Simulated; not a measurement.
# The cost of calculations on Cd4Se

The system is a crystal of composition Cd4Se. A run at the r²SCAN level (5 atoms, 8×8×4 k mesh) finished in 74 s, on 1 thread of an Arm Neoverse V1.

Cell: 5 atoms, space group P-4m2, edges of 4.240, 4.240 and 7.845 Å, angles of 90°, 28.20 Å³ per atom. Single points with forces and stress, computed with an electronic-structure code. Settings: an 8×8×4 k mesh; no spin polarisation. Each run used 1 thread of an Arm Neoverse V1.

| Method | Basis | Gap (eV) | Pressure (GPa) | Largest force (eV/Å) | Wall time | Notes |
| --- | --- | --- | --- | --- | --- | --- |
| PBE | PAW, 420 eV | none | 0.0 | 0.001 | 3.0 min | also bands on a path, DOS, Bader charges, populations and fields on a grid |
| r²SCAN | PAW, 500 eV | none | −1.7 | 0.045 | 74 s |  |

No ratio is drawn from the two times, since the runs differ in settings.

The r²SCAN run was launched with `dft run input.yaml --threads 1 --pin off --max-ram 2560MiB --backend cpu --events-out ev --progress --plain --runs-dir out`.

Times are wall-clock times, each measured once on a shared host, where other jobs can slow it. The program was a development build of December 2026, and later builds may differ in speed. The results hold for the settings shown, and need not be converged.
